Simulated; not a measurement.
# What PBE0 and CCSD(T) cost for C4H6Na

C4H6Na (SMILES C[CH][CH][CH][Na]) has 11 atoms, and is taken here as neutral and with spin multiplicity 2. A run at the CCSD(T)/def2-SVP level (101 basis functions) finished in 44 s, on 2 threads of an Arm Neoverse V1. Every run below took under a minute.

Neighbour distances: Na–C 2.29 Å, C–C 1.40 to 1.49 Å, C–H 1.11 to 1.12 Å. Single points, run with an electronic-structure code. Settings: unrestricted. Each one ran with 2 threads of an Arm Neoverse V1.
- PBE0 (def2-TZVPD, 237 functions; also forces): 15 s; energy −317.99153 hartree, dipole 6.24 D
- MP2 (def2-TZVPP, 240 functions; 5 frozen orbitals): 16 s; energy −317.59679 hartree, correlation energy −0.80728 hartree
- CCSD(T) (def2-SVP, 101 functions; 5 frozen orbitals): 44 s; energy −317.16503 hartree, correlation energy −0.60229 hartree

No ratio to PBE0/def2-TZVPD is drawn for MP2/def2-TZVPP or CCSD(T)/def2-SVP, since the runs differ in settings. ⟨S²⟩ of the unrestricted determinant reaches 0.96, against 0.75 for a pure spin state.

The CCSD(T)/def2-SVP run was launched with `dft run input.yaml --threads 2 --pin off --max-ram 4350MiB --events-out events.jsonl --progress --plain --runs-dir runs`.

Times are wall-clock times, each measured once on a host shared with other jobs, which makes it rough. The times of the program are those of a development build of December 2026. Unless noted, its times include a search for a lower state from other starts. The results hold for the settings shown, and need not be converged.
